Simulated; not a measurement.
What PBE and CCSD(T) cost for CH5BN2O

CH5BN2O (SMILES N=C(N)BO) has 10 atoms, and is taken here as neutral and with spin multiplicity 3, which need not be its ground state. A run at the CCSD(T)/cc-pVDZ level (95 basis functions) needed 3.8 min, on 1 thread of an Arm Neoverse V2.

Neighbour distances include: C–N 1.28 to 1.37 Å, B–O 1.35 Å, B–C 1.58 Å, O–H 0.96 Å. Single points, run with an electronic-structure code. Settings: cc-pVDZ (95 functions); unrestricted. Each run used 1 thread of an Arm Neoverse V2.

Method   Energy (hartree)  Correlation energy (hartree)  Wall time  Notes
BLYP     −250.53290        –                             30 s
PBE      −250.31498        –                             30 s
r²SCAN   −250.48655        –                             66 s
HF       −249.17719        –                             15 s
B3LYP    −250.62041        –                             33 s
PBE0     −250.33271        –                             34 s
MP2      −249.86940        −0.69221                      8.7 s      5 frozen orbitals
CCSD(T)  −249.93706        −0.75988                      3.8 min    5 frozen orbitals

No ratio to PBE is drawn for the higher levels, because of different settings or searches for a lower state. MP2 gives 91 % of the correlation energy of CCSD(T).

The CCSD(T) run was launched with:
    dft run molecule.yaml --threads 1 --pin off --max-ram 2610MiB --events-out events.jsonl --progress --plain --runs-dir runs

Times are wall-clock times, each measured once on a host shared with other jobs, which makes it rough. The times of the program are those of a development build of December 2026. Unless noted, its times include a search for a lower state from other starts. Results belong to these settings; their convergence is not shown here.
